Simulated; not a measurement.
# What PBE and CCSDT(Q) cost for WHO2

WHO2 has 4 atoms, and is taken here as neutral and with spin multiplicity 2. A run at the CCSDT(Q)/def2-SVP level (65 basis functions) needed 86 s, on one NVIDIA H100 GPU and 2 threads of an AMD EPYC 7R13 (Zen 3). Every run below took under five minutes.

Neighbour distances: W–O 1.70 Å, W–H 1.73 Å. Single points, run with an electronic-structure code. Settings: def2-SVP (65 functions); core potential.

| Method | Energy (hartree) | Correlation energy (hartree) | Dipole (D) | Wall time | Hardware | Notes |
| --- | --- | --- | --- | --- | --- | --- |
| PBE | −217.95825 | – | – | 1.7 s | 1 thread, AMD EPYC 7R13 (Zen 3) | unrestricted |
| r²SCAN | −218.02065 | – | 3.47 | 6.0 s | 1 thread, AMD EPYC 7R13 (Zen 3) | unrestricted; also forces |
| HF | −216.55237 | – | – | 2.3 s | 1 thread, AMD EPYC 7R13 (Zen 3) | unrestricted |
| B3LYP | −218.07352 | – | – | 2.8 s | 1 thread, AMD EPYC 7R13 (Zen 3) | unrestricted |
| PBE0 | −217.87278 | – | 3.68 | 3.5 s | 1 thread, AMD EPYC 7R13 (Zen 3) | unrestricted; also forces |
| r²SCANh | −217.97671 | – | – | 4.9 s | 1 thread, AMD EPYC 7R13 (Zen 3) | unrestricted |
| B2PLYP | −217.73148 | – | – | 8.0 s | 1 thread, AMD EPYC 7R13 (Zen 3) | 6 frozen orbitals; unrestricted |
| RPA@PBE | −217.35192 | −0.85881 | – | 3.0 s | 1 thread, AMD EPYC 7R13 (Zen 3) | 6 frozen orbitals; unrestricted |
| CCSD(T) | −217.15520 | −0.60588 | – | 36 s | 1 thread, AMD EPYC 7R13 (Zen 3) | 6 frozen orbitals; restricted open-shell; also forces |
| CCSDT(Q) | −217.15921 | −0.60683 | – | 86 s | 1 × NVIDIA H100 + 2 threads, AMD EPYC 7R13 (Zen 3) | 6 frozen orbitals; unrestricted |

No ratio to PBE is drawn for the higher levels, because of different hardware or settings or searches for a lower state.

The CCSDT(Q) run was launched with `dft run in.yaml --threads 2 --pin off --events-out ev --progress --plain --max-ram 24576MiB --backend cuda --devices 0, --max-vram 18GiB`.

Times are wall-clock times, each measured once on a shared host, where other jobs can slow it. Other jobs may have used the GPU too. The times of the program are those of a development build of December 2026. Unless noted, its times include a search for a lower state from other starts. Results belong to these settings; their convergence is not shown here.
